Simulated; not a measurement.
# YTaTe2I: results and run times by method

The system is a crystal of composition YTaTe2I. A run at the r²SCAN level (5 atoms, 12×12×4 k mesh) took 1.9 min, on 1 thread of an Arm Neoverse V1. Every run below took under five minutes.

Cell: 5 atoms, space group P3m1, edges of 4.022, 4.022 and 12.089 Å, angles of 90°, 90° and 120°, 33.88 Å³ per atom. Single points with forces and stress, run with an electronic-structure code. Settings: a 12×12×4 k mesh; no spin polarisation. Hardware for each run: 1 thread of an Arm Neoverse V1.
- PBE (plane waves to 420 eV with PAW; also bands on a path, DOS, Bader charges, populations and fields on a grid): 4.7 min; no gap, pressure 0.0 GPa, largest force 0.006 eV/Å
- r²SCAN (plane waves to 500 eV with PAW): 1.9 min; no gap, pressure −0.5 GPa, largest force 0.174 eV/Å

No ratio is drawn from the two times, since the runs differ in settings.

The r²SCAN run was launched with `dft run input.yaml --threads 1 --pin off --max-ram 2560MiB --backend cpu --events-out ev --progress --plain --runs-dir out`.

Each time is the wall time of a single run on a shared host, where other jobs can slow it. The program was a development build of December 2026, and later builds may differ in speed. Results belong to these settings; their convergence is not shown here.
